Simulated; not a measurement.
The cost of calculations on C2H5FN2

C2H5FN2 (SMILES N=C(F)CN) has 10 atoms, and is taken here as neutral and with spin multiplicity 1. A run at the CCSD(T)/def2-TZVPP level (225 basis functions) finished in 1.9 min, on 4 threads of an Arm Neoverse V1.

Neighbour distances include: C–F 1.35 Å, C–N 1.25 to 1.44 Å, C–C 1.50 Å, N–H 1.01 to 1.02 Å. Single points, computed with an electronic-structure code. Hardware for each run: 4 threads of an Arm Neoverse V1.

Method      Basis                       Energy (hartree)  Correlation energy (hartree)  HOMO–LUMO gap (eV)  Dipole (D)  Wall time  Notes
LDA         def2-TZVPP (225 functions)  −286.42901        –                             4.74                –           0.95 s
BLYP-D4     def2-TZVPP (225 functions)  −288.61834        –                             4.87                –           1.6 s
B97M-V      def2-TZVPP (225 functions)  −288.62600        –                             5.78                –           7.5 s
r²SCAN-D4   def2-TZVPP (225 functions)  −288.53261        –                             5.48                0.53        4.4 s      also forces
HSE06-D4    def2-TZVPP (225 functions)  −288.35489        –                             6.79                –           4.1 s
PBE0-D4     def2-TZVPP (225 functions)  −288.36929        –                             7.59                –           3.1 s
r²SCANh-D4  def2-TZVPP (225 functions)  −288.51660        –                             6.48                –           4.5 s
B2PLYP      def2-TZVPP (225 functions)  −288.47070        –                             –                   –           6.5 s      5 frozen orbitals
MP2         def2-QZVPP (435 functions)  −288.17054        −1.06409                      –                   –           31 s       5 frozen orbitals
RPA@PBE     def2-TZVPP (225 functions)  −288.58891        −1.55087                      –                   –           4.1 s      5 frozen orbitals
CCSD(T)     def2-TZVPP (225 functions)  −288.14785        −1.05424                      –                   –           1.9 min    5 frozen orbitals

On like hardware and at like settings, B2PLYP/def2-TZVPP took about 3.9 times as long as BLYP-D4/def2-TZVPP, RPA@PBE/def2-TZVPP about 2.5 times and CCSD(T)/def2-TZVPP about 70 times. No ratio to BLYP-D4/def2-TZVPP is drawn for r²SCAN-D4/def2-TZVPP or MP2/def2-QZVPP, since the runs differ in settings.

The CCSD(T)/def2-TZVPP run was launched with:
    dft run in.yaml --threads 4 --pin off --events-out ev --progress --plain --max-ram 10444MiB

Each time is the wall time of a single run on a shared host, where other jobs can slow it. The program was a development build of December 2026, and later builds may differ in speed. Unless noted, its times include a search for a lower state from other starts. The results hold for the settings shown, and need not be converged.
